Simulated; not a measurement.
# CHBFSi at 6 levels of theory: results, times and hardware

CHBFSi has 5 atoms, and is taken here as neutral and with spin multiplicity 2. A run at the CCSD(T)/def2-TZVPP level (149 basis functions) needed 51 s, on 2 threads of an Arm Neoverse V2. Every run below took under a minute.

Neighbour distances include: Si–F 1.59 Å, Si–C 1.72 Å, B–Si 1.90 Å, B–C 1.49 Å. Single points, run with an electronic-structure code. Settings: def2-TZVPP (149 functions); unrestricted. Hardware for each run: 2 threads of an Arm Neoverse V2.
- PBE-D4: 2.5 s; energy −452.54453 hartree
- r²SCAN-D4: 5.0 s; energy −452.76799 hartree
- B3LYP-D4: 2.7 s; energy −452.89658 hartree
- PBE0-D4: 2.8 s; energy −452.57230 hartree
- ωB97M-V: 9.0 s; energy −452.80077 hartree
- CCSD(T) (8 frozen orbitals): 51 s; energy −452.11588 hartree, correlation energy −0.62916 hartree

No ratio to PBE-D4 is drawn for the higher levels, because of different settings or searches for a lower state.

The CCSD(T) run was launched with `dft run in.yaml --threads 2 --pin off --events-out ev --progress --plain --max-ram 4352MiB`.

Each time is the wall time of a single run on a host shared with other jobs, which makes it rough. The program was a development build of December 2026, and later builds may differ in speed. Unless noted, its times include a search for a lower state from other starts. The results hold for the settings shown, and need not be converged.
